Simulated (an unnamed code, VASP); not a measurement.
Timings for SiO2: PBE, G₀W₀@PBE and more

The system is a crystal of composition SiO2. A run at the G₀W₀@PBE level (3 atoms, 6×6×6 k mesh) took 7.2 min in VASP, with 1 MPI rank on an Intel Xeon Platinum 8259CL (Cascade Lake).

Cell: 3 atoms, space group Fm-3m, edges of 3.202 Å, angles of 60°, 7.74 Å³ per atom. Single points, run with VASP 6.6.1. Settings: no spin polarisation.

Method      Basis                      k mesh  Gap (eV)  Pressure (GPa)  Wall time  Hardware                                               Notes
PBE         PAW (O, Si), 520 eV        6×6×6   2.06      10.3            7.2 s      1 MPI rank, Intel Xeon Platinum 8259CL (Cascade Lake)
r²SCAN      PAW (O, Si), 520 eV        6×6×6   2.68      0.6             25 s       1 MPI rank, Intel Xeon Platinum 8259CL (Cascade Lake)
HSE06       PAW (O, Si), 520 eV        6×6×6   3.57      −3.9            32 min     1 MPI rank, Intel Xeon Platinum 8259CL (Cascade Lake)
G₀W₀@HSE06  PAW (O_GW, Si_GW), 500 eV  4×4×4   3.87      –               4.3 min    1 MPI rank, Intel Xeon 6975P-C (Granite Rapids)        68 bands; screening to 80 eV; PRECFOCK = Fast
G₀W₀@PBE    PAW (O_GW, Si_GW), 500 eV  6×6×6   3.43      –               7.2 min    1 MPI rank, Intel Xeon Platinum 8259CL (Cascade Lake)  95 bands; screening to 140 eV; PRECFOCK = Fast

At the same numerical settings on the same kind of machine, r²SCAN took about 3.4 times as long as PBE. No ratio to PBE is drawn for HSE06, G₀W₀@HSE06 or G₀W₀@PBE, because of different hardware or settings or possibly different loads on the hosts. The gap is 1.51 eV wider with HSE06 than with PBE. The 3.87 eV of G₀W₀@HSE06 is a quasiparticle gap; its starting point has 3.60 eV. The times of r²SCAN and HSE06 include a first step with PBE, which took 6.2 s and 9.3 s. Of the 7.2 min for G₀W₀@PBE, the GW step itself took 6.8 min.

The cell is the same as above. Single points, run with the unnamed code. Settings: no spin polarisation.

Method    Basis        k mesh    Gap (eV)  Pressure (GPa)  Notes
PBE       PAW, 420 eV  10×10×10  2.09      10.0            also forces, stress and bands on a path
r²SCAN    PAW, 500 eV  10×10×10  2.71      0.0             also forces, stress, bands on a path and fields on a grid
HSE06     PAW, 420 eV  6×6×6     3.59      −4.2            also forces, stress and bands on a path
G₀W₀@PBE  PAW, 420 eV  6×6×6     3.71      –               160 empty bands; screening to 210 eV; contour deformation

No ratio to PBE is drawn for r²SCAN, HSE06 or G₀W₀@PBE, since the runs differ in hardware or settings. The 3.71 eV of G₀W₀@PBE is a quasiparticle gap; its starting point has 2.08 eV.

Starting cell: 3 atoms, space group Fm-3m, edges of 3.108 Å, angles of 60°, 7.07 Å³ per atom. Relaxation of cell and atoms, computed with the unnamed code. Settings: plane waves to 500 eV with PAW; an 8×8×8 k mesh; no spin polarisation. r²SCAN result: relaxed volume 7.74 Å³/atom, gap 2.71 eV.

Each step of the G₀W₀@PBE (VASP) run was launched with:
    mpirun -np 1 vasp_std > vasp.out

Each time is the wall time of a single run on a shared host, where other jobs can slow it. Gaps are read on the k mesh, which can miss the band edges. Results belong to these settings; their convergence is not shown here.
